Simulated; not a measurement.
# What PBE and CCSD(T) cost for P2H4

P2H4 has 6 atoms, and is taken here with a charge of −1 and with spin multiplicity 2. A run at the CCSD(T)/def2-TZVPP level (140 basis functions) took 48 s, on 1 thread of an Arm Neoverse V1.

Neighbour distances: P–H 1.44 Å. No bond of normal length joins PH2 and PH2, which come within 3.15 Å. Single points, computed with an electronic-structure code. Settings: def2-TZVPP (140 functions); unrestricted. Each run used 1 thread of an Arm Neoverse V1.

| Method | Energy (hartree) | Correlation energy (hartree) | Wall time | Notes |
| --- | --- | --- | --- | --- |
| PBE | −684.77932 | – | 2.9 s |  |
| HF | −683.77384 | – | 4.2 s |  |
| B3LYP | −685.15053 | – | 4.2 s |  |
| ωB97M-V | −685.03605 | – | 13 s |  |
| MP2 | −684.10519 | −0.33136 | 3.9 s | 10 frozen orbitals |
| CCSD(T) | −684.16952 | −0.39569 | 48 s | 10 frozen orbitals |

No ratio to PBE is drawn for the higher levels, because of different settings or searches for a lower state. MP2 gives 84 % of the correlation energy of CCSD(T).

The CCSD(T) run was launched with `dft run run.yaml --threads 1 --pin off --max-ram 3480MiB --events-out events.jsonl --progress --plain --runs-dir runs`.

Times are wall-clock times, each measured once on a shared host, where other jobs can slow it. The times of the program are those of a development build of December 2026. Unless noted, its times include a search for a lower state from other starts. Results belong to these settings; their convergence is not shown here.
